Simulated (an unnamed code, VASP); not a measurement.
# Timings for BPO4: PBE, G₀W₀@HSE06 and more

The system is a crystal of composition BPO4. A run at the G₀W₀@HSE06 level (6 atoms, 4×4×4 k mesh) finished in 12 s in the unnamed code, on one NVIDIA H100 GPU and 2 threads of an AMD EPYC 7R13 (Zen 3).

Cell: 6 atoms, space group I-4, edges of 4.517 Å, angles of 122.7°, 122.7° and 85.4°, 10.38 Å³ per atom. Single points, computed with the unnamed code. Settings: no spin polarisation.

| Method | Basis | k mesh | Gap (eV) | Pressure (GPa) | Largest force (eV/Å) | Wall time | Hardware | Notes |
| --- | --- | --- | --- | --- | --- | --- | --- | --- |
| PBE | PAW, 420 eV | 6×6×6 | 7.49 | 8.2 | 1.333 | 6.7 s | 1 thread, Arm Neoverse V1 | also forces and stress |
| PBEsol | PAW (an earlier set), 420 eV | 5×5×5 | 7.41 | 4.4 | 1.305 | 2.3 s | 2 threads, Intel Xeon at 2.3 GHz | also forces, stress, populations, fields on a grid and field gradients |
| r²SCAN | PAW, 500 eV | 6×6×6 | 8.20 | 1.9 | 1.593 | 7.3 s | 2 threads, Arm Neoverse V2 | also forces and stress |
| HSE06 | PAW (an earlier set), 420 eV | 5×5×5 | 9.49 | 1.0 | 1.628 | 32 s | 2 threads, Intel Xeon at 2.3 GHz | also forces, stress, populations, fields on a grid and field gradients |
| HSE06 | PAW, 420 eV | 6×6×6 | 9.46 | 1.2 | 1.615 | 26 s | 1 × NVIDIA H100 + 2 threads, AMD EPYC 7R13 (Zen 3) | also forces, stress and bands on a path |
| PBE0 | PAW, 420 eV | 6×6×6 | 10.23 | 1.1 | 1.623 | 26 s | 1 × NVIDIA H100 + 2 threads, AMD EPYC 7R13 (Zen 3) | also forces, stress and bands on a path |
| G₀W₀@HSE06 | PAW, 420 eV | 4×4×4 | 11.07 | – | – | 12 s | 1 × NVIDIA H100 + 2 threads, AMD EPYC 7R13 (Zen 3) | 141 empty bands; screening to 100 eV; contour deformation |
| G₀W₀@PBEsol | PAW, 420 eV | 4×4×4 | 10.50 | – | – | 7.3 s | 1 × NVIDIA H100 + 2 threads, AMD EPYC 7R13 (Zen 3) | 313 empty bands; screening to 170 eV; contour deformation |

At the same numerical settings on the same kind of machine, HSE06 (CPU) took about 14 times as long as PBEsol. No ratio to PBEsol is drawn for the other higher levels, since the runs differ in hardware and settings. From PBE to HSE06 (GPU) the gap goes from 7.49 to 9.46 eV. The 11.07 eV of G₀W₀@HSE06 is a quasiparticle gap; its starting point has 9.46 eV. The forces show that the atoms are well away from equilibrium.

The cell is the same as above. Single points with forces and stress, run with VASP 6.6.1. Settings: plane waves to 520 eV with PAW (B, O, P); no spin polarisation.

| Method | k mesh | Gap (eV) | Pressure (GPa) | Largest force (eV/Å) | Hardware | Notes |
| --- | --- | --- | --- | --- | --- | --- |
| PBE | 9×9×9 | 7.48 | 7.7 | 1.425 | 1 MPI rank, AMD EPYC 9R45 (Zen 5) | also bands on a path |
| r²SCAN | 9×9×9 | 8.19 | 1.2 | 1.787 | 1 MPI rank, Intel Xeon Platinum 8559C (Emerald Rapids) | also bands on a path |
| HSE06 | 4×4×4 | 9.45 | 0.3 | 1.810 | 1 MPI rank, Intel Xeon Platinum 8488C (Sapphire Rapids) |  |

The gap is 0.71 eV wider with r²SCAN than with PBE. The forces show that the atoms are well away from equilibrium.

The starting cell is the same as above. Relaxations of the atoms, computed with the unnamed code. Settings: an 8×8×8 k mesh; no spin polarisation.

| Method | Basis | Gap (eV) | Wall time | Hardware | Notes |
| --- | --- | --- | --- | --- | --- |
| PBE | PAW, 420 eV | 7.45 | 79 s | 1 thread, Arm Neoverse V1 |  |
| r²SCAN | PAW, 500 eV | 8.32 | 2.0 min | 2 threads, Arm Neoverse V2 | also fields on a grid |

No ratio is drawn from the two times, since the runs differ in hardware and settings.

The r²SCAN (unnamed code, relaxation) run was launched with `dft run input.yaml --threads 2 --pin off --max-ram 5120MiB --backend cpu --events-out ev --progress --plain --runs-dir out`.

Each time is the wall time of a single run on a shared host, where other jobs can slow it. Other jobs may have used the GPU too. The unnamed code was a development build of December 2026, and later builds may differ in speed. Gaps are read on the k mesh, which can miss the band edges. The results hold for the settings shown, and need not be converged.
